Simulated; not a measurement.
# What r²SCAN and CCSD(T) cost for C5H6FGeN

C5H6FGeN (SMILES C=[CH][GeH2][C](C#N)=CF) has 14 atoms, and is taken here as neutral and with spin multiplicity 1. A run at the CCSD(T)/def2-SVP level (160 basis functions) needed 73 s, on 4 threads of an Arm Neoverse V1.

Neighbour distances include: Ge–C 1.93 to 1.96 Å, C–F 1.32 Å, C–N 1.16 Å, C–C 1.34 to 1.42 Å. Single points, computed with an electronic-structure code. Hardware for each run: 4 threads of an Arm Neoverse V1.

| Method | Basis | Energy (hartree) | Correlation energy (hartree) | Wall time | Notes |
| --- | --- | --- | --- | --- | --- |
| MP2 | def2-TZVPP (349 functions) | −2423.63551 | −1.47389 | 15 s | 16 frozen orbitals |
| CCSD(T) | def2-SVP (160 functions) | −2422.79381 | −1.30213 | 73 s | 16 frozen orbitals |

No ratio is drawn from the two times, since the runs differ in settings.

Another geometry was used too. Neighbour distances include: Ge–C 1.95 to 1.97 Å, C–F 1.33 Å, C–N 1.15 Å, C–C 1.32 to 1.41 Å. Single point, run with an electronic-structure code. Settings: def2-SVP (160 functions); no search from other starts. r²SCAN-D4 took 2.6 s on 4 threads of an Arm Neoverse V1. Result: energy −2424.94416 hartree.

The CCSD(T)/def2-SVP run was launched with `dft run input.yaml --threads 4 --pin off --max-ram 7830MiB --events-out events.jsonl --progress --plain --runs-dir runs`.

Each time is the wall time of a single run on a shared host, where other jobs can slow it. The times of the program are those of a development build of December 2026. Unless noted, its times include a search for a lower state from other starts. The results hold for the settings shown, and need not be converged.
